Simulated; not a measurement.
# Timings for NaSiH3O: PBE, CCSD(T) and more

NaSiH3O has 6 atoms, and is taken here as neutral and with spin multiplicity 1. A run at the CCSD(T)/def2-TZVPP level (147 basis functions) took 33 s, on 2 threads of an Arm Neoverse N1.

Neighbour distances: Si–O 1.52 Å, Na–O 2.25 Å, Si–H 1.48 Å, Na–H 1.93 Å. Single points, computed with an electronic-structure code. Settings: def2-TZVPP (147 functions). Each run used 2 threads of an Arm Neoverse N1.

| Method | Energy (hartree) | Correlation energy (hartree) | HOMO–LUMO gap (eV) | Wall time | Notes |
| --- | --- | --- | --- | --- | --- |
| PBE-D4 | −528.47505 | – | – | 3.2 s |  |
| r²SCAN-D4 | −528.72431 | – | – | 6.0 s |  |
| B3LYP-D4 | −528.86942 | – | – | 4.9 s |  |
| PBE0-D4 | −528.50910 | – | 0.80 | 4.1 s |  |
| ωB97M-V | −528.75557 | – | – | 12 s |  |
| CCSD(T) | −527.99182 | −0.58859 | – | 33 s | 7 frozen orbitals |

With matching settings and hardware, r²SCAN-D4 took about 1.9 times as long as PBE-D4, ωB97M-V about 3.6 times and CCSD(T) about 10 times.

The CCSD(T) run was launched with `dft run in.yaml --threads 2 --pin off --events-out ev --progress --plain --max-ram 4352MiB`.

Times are wall-clock times, each measured once on a shared host, where other jobs can slow it. The times of the program are those of a development build of December 2026. Unless noted, its times include a search for a lower state from other starts. The results hold for the settings shown, and need not be converged.
